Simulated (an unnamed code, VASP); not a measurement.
Ru12 at 2 levels of theory: results, times and hardware

The system is a slab of composition Ru12. A relaxation of the atoms at the r²SCAN level (12 atoms, 13×8×1 k mesh) took 4.9 min in the unnamed code, on 2 threads of an Intel Xeon 6975P-C (Granite Rapids).

Starting cell: 12 atoms, edges of 2.702, 4.266 and 27.482 Å, angles of 90°. Relaxation of the atoms, computed with the unnamed code. Settings: plane waves to 500 eV with PAW; a 13×8×1 k mesh; no spin polarisation. r²SCAN took 4.9 min on 2 threads of an Intel Xeon 6975P-C (Granite Rapids). Result: no gap.

Another structure of this composition, at the start: 12 atoms, edges of 2.675, 4.235 and 27.353 Å, angles of 90°. Relaxation of the atoms, run with VASP 6.6.1. Settings: plane waves to 520 eV with PAW (Ru_pv); a 14×9×1 k mesh; no spin polarisation. LDA result: no gap.

The r²SCAN run was launched with:
    dft run input.yaml --threads 2 --pin off --max-ram 5120MiB --backend cpu --events-out ev --progress --plain --runs-dir out

Times are wall-clock times, each measured once on a host shared with other jobs, which makes it rough. The times of the unnamed code are those of a development build of December 2026. Results belong to these settings; their convergence is not shown here.
